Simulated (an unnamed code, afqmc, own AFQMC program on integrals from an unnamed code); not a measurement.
The cost of calculations on GeH4Br

GeH4Br has 6 atoms, and is taken here as neutral and with spin multiplicity 2.

Neighbour distances: Br–H 1.61 Å, Ge–H 1.54 to 1.79 Å. The geometry need not be a minimum. Single points, run with the unnamed code.

Method         Basis                       Energy (hartree)  Correlation energy (hartree)  Dipole (D)  Wall time  Hardware                                            Notes
BLYP           cc-pVDZ (74 functions)      −4653.51324       –                             –           4.9 s      1 thread, AMD EPYC 7R13 (Zen 3)                     unrestricted
PBE            cc-pVDZ (74 functions)      −4652.73260       –                             –           3.4 s      1 thread, AMD EPYC 7R13 (Zen 3)                     unrestricted
r²SCAN         cc-pVDZ (74 functions)      −4653.41724       –                             2.63        6.5 s      1 thread, AMD EPYC 7R13 (Zen 3)                     unrestricted; also forces
HF             cc-pVDZ (74 functions)      −4649.98983       –                             –           2.1 s      1 thread, AMD EPYC 7R13 (Zen 3)                     unrestricted
B3LYP          cc-pVDZ (74 functions)      −4653.52558       –                             –           3.7 s      1 thread, AMD EPYC 7R13 (Zen 3)                     unrestricted
PBE0           cc-pVDZ (74 functions)      −4652.88083       –                             2.61        4.7 s      1 thread, AMD EPYC 7R13 (Zen 3)                     unrestricted; also forces
ωB97M-V        cc-pVDZ (74 functions)      −4653.15938       –                             2.50        15 s       1 thread, AMD EPYC 7R13 (Zen 3)                     unrestricted; also forces
B2PLYP         cc-pVDZ (74 functions)      −4652.57887       –                             –           4.2 s      1 thread, AMD EPYC 7R13 (Zen 3)                     28 frozen orbitals; unrestricted
RPA@PBE        cc-pVDZ (74 functions)      −4650.38449       −0.42956                      –           6.0 s      1 thread, AMD EPYC 7R13 (Zen 3)                     28 frozen orbitals; unrestricted
MRCISD+Q(3,3)  cc-pVDZ (74 functions)      −4650.25858       –                             –           6.0 s      1 × NVIDIA H100 + 2 threads, AMD EPYC 7R13 (Zen 3)  frozen core; restricted open-shell
CCSD(T)        cc-pVDZ (74 functions)      −4650.25967       −0.26984                      –           14 s       1 thread, AMD EPYC 7R13 (Zen 3)                     28 frozen orbitals; unrestricted; also forces
CCSD(T)        def2-QZVPP (298 functions)  −4650.52542       −0.37723                      –           13 s       1 × NVIDIA H100 + 1 thread, AMD EPYC 7R13 (Zen 3)   28 frozen orbitals; unrestricted
CCSDT(Q)       cc-pVDZ (74 functions)      −4650.26094       −0.27111                      –           16 s       1 × NVIDIA H100 + 2 threads, AMD EPYC 7R13 (Zen 3)  28 frozen orbitals; unrestricted

No ratio to PBE/cc-pVDZ is drawn for the higher levels, because of different hardware or settings or searches for a lower state. CCSDT(Q)/cc-pVDZ lies 1.27 millihartree below CCSD(T)/cc-pVDZ.

The geometry is the same as above. Single point, run with afqmc (an in-house AFQMC program). Settings: cc-pVTZ (142 functions); unrestricted; 15 correlated electrons; integrals made beforehand. AFQMC/CISD (phaseless, with the CISD trial state; statistical error 0.22 millihartree) on one NVIDIA H100 GPU and 2 threads of an AMD EPYC 7R13 (Zen 3). Result: energy −4650.49372 hartree.

The AFQMC/CISD/cc-pVTZ run was launched with:
    afqmc ham --method phaseless --trial cisd --walkers 600 --populations 10 --least-time 60 --time-step 0.005 --steps-per-block 50 --equilibration-blocks 28 --max-blocks 4000 --target-error 0.00023 --factor-cut 1e-05 --start spin_pure --seed 5821 --release-times 0.24,0.51,0.99,1.5 --release-step 0.03 --release-every 4 --taylor-order 6

Times are wall-clock times, each measured once on a host shared with other jobs, which makes it rough. Other jobs may have used the GPU too. The unnamed code was a development build of December 2026, and later builds may differ in speed. Unless noted, its times include a search for a lower state from other starts. The results hold for the settings shown, and need not be converged.
